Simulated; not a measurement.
# C3H7BOS: results and run times by method

C3H7BOS (SMILES CBCC(O)=S) has 13 atoms, and is taken here as neutral and with spin multiplicity 1. A run at the CCSD(T)/def2-TZVPP level (295 basis functions) took 16 min, on 4 threads of an Arm Neoverse V1.

Neighbour distances include: C–S 1.62 Å, C–O 1.33 Å, C–C 1.50 Å, B–C 1.55 to 1.57 Å. Single points, computed with an electronic-structure code. Hardware for each run: 4 threads of an Arm Neoverse V1.

| Method | Basis | Energy (hartree) | Correlation energy (hartree) | HOMO–LUMO gap (eV) | Dipole (D) | Wall time | Notes |
| --- | --- | --- | --- | --- | --- | --- | --- |
| PBE-D4 | def2-TZVPP (295 functions) | −616.44206 | – | 2.65 | 4.60 | 3.8 s | also forces |
| r²SCAN-D4 | def2-TZVPP (295 functions) | −616.73528 | – | 3.24 | 4.84 | 6.5 s | also forces |
| PBE0-D4 | def2-TZVPP (295 functions) | −616.49325 | – | 4.83 | – | 4.3 s |  |
| ωB97M-V | def2-TZVPP (295 functions) | −616.76686 | – | 8.97 | 4.82 | 15 s | also forces |
| ωB97X-V | def2-TZVPP (295 functions) | −616.75827 | – | 9.37 | – | 11 s |  |
| B2PLYP | def2-TZVPP (295 functions) | −616.57173 | – | – | – | 8.5 s | 10 frozen orbitals |
| MP2 | def2-QZVPP (565 functions) | −615.94745 | −1.08493 | – | – | 36 s | 10 frozen orbitals |
| CCSD(T) | def2-TZVPP (295 functions) | −615.95041 | −1.10922 | – | – | 16 min | 10 frozen orbitals |

With matching settings and hardware, r²SCAN-D4/def2-TZVPP took about 1.7 times as long as PBE-D4/def2-TZVPP, and ωB97M-V/def2-TZVPP about 3.9 times. No ratio to PBE-D4/def2-TZVPP is drawn for the other higher levels, since the runs differ in settings.

The CCSD(T)/def2-TZVPP run was launched with `dft run in.yaml --threads 4 --pin off --events-out ev --progress --plain --max-ram 10444MiB`.

Each time is the wall time of a single run on a shared host, where other jobs can slow it. The program was a development build of December 2026, and later builds may differ in speed. Unless noted, its times include a search for a lower state from other starts. Results belong to these settings; their convergence is not shown here.
